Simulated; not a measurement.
# How long does CCSDT(Q) take for Mg2H?

Mg2H has 3 atoms, and is taken here with a charge of −1 and with spin multiplicity 3, which need not be its ground state. A run at the CCSDT(Q)/aug-cc-pVDZ level (63 basis functions) took 1.8 min, on 1 thread of an Arm Neoverse V2.

Neighbour distances: Mg–Mg 2.84 Å, Mg–H 1.85 Å. Single points, computed with an electronic-structure code. Each one ran with 1 thread of an Arm Neoverse V2.

| Method | Basis | Energy (hartree) | Correlation energy (hartree) | Wall time | Notes |
| --- | --- | --- | --- | --- | --- |
| PBE | aug-cc-pVDZ (63 functions) | −400.45346 | – | 38 s | unrestricted |
| revPBE | aug-cc-pVDZ (63 functions) | −400.61745 | – | 39 s | unrestricted |
| r²SCAN | aug-cc-pVDZ (63 functions) | −400.64982 | – | 82 s | unrestricted |
| HF | aug-cc-pVDZ (63 functions) | −399.75588 | – | 3.7 s | unrestricted |
| B3LYP | aug-cc-pVDZ (63 functions) | −400.74116 | – | 52 s | unrestricted |
| PBE0 | aug-cc-pVDZ (63 functions) | −400.49127 | – | 52 s | unrestricted |
| r²SCAN0 | aug-cc-pVDZ (63 functions) | −400.63943 | – | 1.8 min | unrestricted |
| B2PLYP | aug-cc-pVDZ (63 functions) | −400.45992 | – | 47 s | 10 frozen orbitals; unrestricted |
| MP2 | aug-cc-pVDZ (63 functions) | −399.81130 | −0.06534 | 8.5 s | 10 frozen orbitals; restricted open-shell |
| RPA@PBE | aug-cc-pVDZ (63 functions) | −399.90917 | −0.19034 | 43 s | 10 frozen orbitals; unrestricted |
| MRCISD+Q(6,6) | 6-31G (28 functions) | −399.76468 | – | 3.4 s | frozen core; restricted open-shell |
| CCSD(T) | aug-cc-pVDZ (63 functions) | −399.83978 | −0.09382 | 44 s | 10 frozen orbitals; restricted open-shell |
| CCSDT(Q) | aug-cc-pVDZ (63 functions) | −399.84161 | −0.09565 | 1.8 min | 10 frozen orbitals; restricted open-shell |

No ratio to PBE/aug-cc-pVDZ is drawn for the higher levels, because of different settings or searches for a lower state. The highest filled level lies above zero in at least one run, where the extra charge is then held only by the finite basis. ⟨S²⟩ of the unrestricted determinant reaches 2.60, against 2.00 for a pure spin state. CCSDT(Q)/aug-cc-pVDZ lies 1.83 millihartree below CCSD(T)/aug-cc-pVDZ. The T1 diagnostic reaches 0.063, so coupled cluster is less dependable here than usual.

The CCSDT(Q)/aug-cc-pVDZ run was launched with `dft run in.yaml --threads 1 --pin off --events-out ev --progress --plain --max-ram 2393MiB`.

Each time is the wall time of a single run on a host shared with other jobs, which makes it rough. The program was a development build of December 2026, and later builds may differ in speed. Unless noted, its times include a search for a lower state from other starts. Results belong to these settings; their convergence is not shown here.
